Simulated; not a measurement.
# C2H6GeOS: results and run times by method

C2H6GeOS has 11 atoms, and is taken here with a charge of +1 and with spin multiplicity 2. A run at the RPA@PBE/aug-cc-pVDZ level (186 basis functions) took 18 s, on 4 threads of an AMD EPYC 9R45 (Zen 5). Every run below took under a minute.

Neighbour distances include: Ge–S 2.23 Å, Ge–O 1.78 Å, Ge–C 1.92 Å, C–C 1.33 Å. Single points, run with an electronic-structure code. Each one ran with 4 threads of an AMD EPYC 9R45 (Zen 5).

| Method | Basis | Energy (hartree) | Correlation energy (hartree) | Wall time | Notes |
| --- | --- | --- | --- | --- | --- |
| PBE0-D3(BJ)-ATM | def2-TZVPD (268 functions) | −2629.42706 | – | 11 s | restricted open-shell |
| RPA@PBE | aug-cc-pVDZ (186 functions) | −2627.83222 | −1.23052 | 18 s | 17 frozen orbitals; unrestricted |

No cost ratio is given, since the runs differ in settings.

The RPA@PBE/aug-cc-pVDZ run was launched with `dft run in.yaml --threads 4 --pin off --events-out ev --progress --plain --max-ram 10444MiB`.

Times are wall-clock times, each measured once on a host shared with other jobs, which makes it rough. The times of the program are those of a development build of December 2026. Unless noted, its times include a search for a lower state from other starts. The results hold for the settings shown, and need not be converged.
